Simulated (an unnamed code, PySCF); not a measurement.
# What r²SCAN and CCSD(T) cost for C4H6N2O2

C4H6N2O2 (SMILES C=C(NC=O)C(N)=O) has 14 atoms, and is taken here as neutral and with spin multiplicity 1. A run at the CCSD(T)/def2-SVP level (142 basis functions) took 33 s in the unnamed code, on 4 threads of an Arm Neoverse V2.

Neighbour distances include: C–O 1.21 to 1.22 Å, C–N 1.35 to 1.40 Å, C–C 1.35 to 1.52 Å, N–H 1.01 to 1.02 Å. Single points, computed with the unnamed code. Hardware for each run: 4 threads of an Arm Neoverse V2.

| Method | Basis | Energy (hartree) | Correlation energy (hartree) | Wall time | Notes |
| --- | --- | --- | --- | --- | --- |
| MP2 | def2-TZVPP (332 functions) | −415.27049 | −1.50235 | 8.1 s | 8 frozen orbitals |
| CCSD(T) | def2-SVP (142 functions) | −414.58497 | −1.29767 | 33 s | 8 frozen orbitals |

No cost ratio is given, since the runs differ in settings.

Another geometry was used too. Neighbour distances include: C–O 1.20 to 1.22 Å, C–N 1.34 to 1.39 Å, C–C 1.33 to 1.50 Å, N–H 1.00 to 1.02 Å. NMR calculation, computed with PySCF 2.14.0 (with in-house routines). Settings: cc-pVDZ (142 functions); density fitting; PBE0. Result: mean C shielding 63.6 ppm, mean H shielding 25.37 ppm, HOMO–LUMO gap 5.78 eV.

Another geometry was used too. Neighbour distances include: C–O 1.21 to 1.22 Å, C–N 1.34 to 1.41 Å, C–C 1.33 to 1.51 Å, N–H 1.01 to 1.02 Å. Single point, computed with the unnamed code. Settings: def2-SVP (142 functions); no search from other starts. r²SCAN-D4 took 1.4 s on 4 threads of an Arm Neoverse V2. Result: energy −415.46619 hartree.

The CCSD(T)/def2-SVP run was launched with `dft run input.yaml --threads 4 --pin off --max-ram 7830MiB --events-out events.jsonl --progress --plain --runs-dir runs`.

Each time is the wall time of a single run on a shared host, where other jobs can slow it. The unnamed code was a development build of December 2026, and later builds may differ in speed. Unless noted, its times include a search for a lower state from other starts. The results hold for the settings shown, and need not be converged.
